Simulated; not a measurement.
# How long does B3LYP take for C7H10?

C7H10 (SMILES C=C1C(=C)C1(C)C) has 17 atoms, and is taken here as neutral and with spin multiplicity 1. A geometry optimisation at the B3LYP-D4/6-31G level (83 basis functions) took 45 s, on 1 thread of an Arm Neoverse V1. Every run below took under five minutes.

Neighbour distances at the start: C–C 1.31 to 1.51 Å, C–H 1.02 to 1.13 Å. Geometry optimisations, run with an electronic-structure code.
- B3LYP-D4 (6-31G, 83 functions): 45 s on 1 thread of an Arm Neoverse V1; energy −272.62364 hartree, dipole 0.37 D
- PBE0 (STO-3G, 45 functions): 60 s on 1 thread of an Arm Neoverse N1; energy −269.05604 hartree, dipole 0.35 D

No ratio is drawn from the two times, since the runs differ in hardware and settings.

The B3LYP-D4/6-31G run was launched with `dft run input.yaml --threads 1 --pin off --max-ram 2048MiB --backend cpu --events-out ev --progress --plain --runs-dir out`.

Times are wall-clock times, each measured once on a shared host, where other jobs can slow it. The program was a development build of December 2026, and later builds may differ in speed. Unless noted, its times include a search for a lower state from other starts. Results belong to these settings; their convergence is not shown here.
